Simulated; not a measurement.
# The cost of calculations on C5H8BrF

C5H8BrF (SMILES CC1CC(Br)C1F) has 15 atoms, and is taken here as neutral and with spin multiplicity 1. A run at the CCSD(T)/def2-SVP level (156 basis functions) finished in 57 s, on 4 threads of an Arm Neoverse V2. Every run below took under a minute.

Neighbour distances: C–Br 1.96 Å, C–F 1.36 Å, C–C 1.51 to 1.55 Å, C–H 1.10 to 1.11 Å. Single points, computed with an electronic-structure code. Each one ran with 4 threads of an Arm Neoverse V2.

| Method | Basis | Energy (hartree) | Correlation energy (hartree) | Wall time | Notes |
| --- | --- | --- | --- | --- | --- |
| MP2 | def2-TZVPP (346 functions) | −2867.31005 | −1.37261 | 11 s | 15 frozen orbitals |
| CCSD(T) | def2-SVP (156 functions) | −2866.48724 | −1.20162 | 57 s | 15 frozen orbitals |

No ratio is drawn from the two times, since the runs differ in settings.

Another geometry was used too. Neighbour distances: C–Br 1.95 Å, C–F 1.36 Å, C–C 1.51 to 1.54 Å, C–H 1.09 to 1.10 Å. Single point, computed with an electronic-structure code. Settings: def2-SVP (156 functions); no search from other starts. r²SCAN-D4 took 2.5 s on 4 threads of an Arm Neoverse V2. Result: energy −2868.61997 hartree.

The CCSD(T)/def2-SVP run was launched with `dft run input.yaml --threads 4 --pin off --max-ram 7830MiB --events-out events.jsonl --progress --plain --runs-dir runs`.

Each time is the wall time of a single run on a host shared with other jobs, which makes it rough. The program was a development build of December 2026, and later builds may differ in speed. Unless noted, its times include a search for a lower state from other starts. The results hold for the settings shown, and need not be converged.
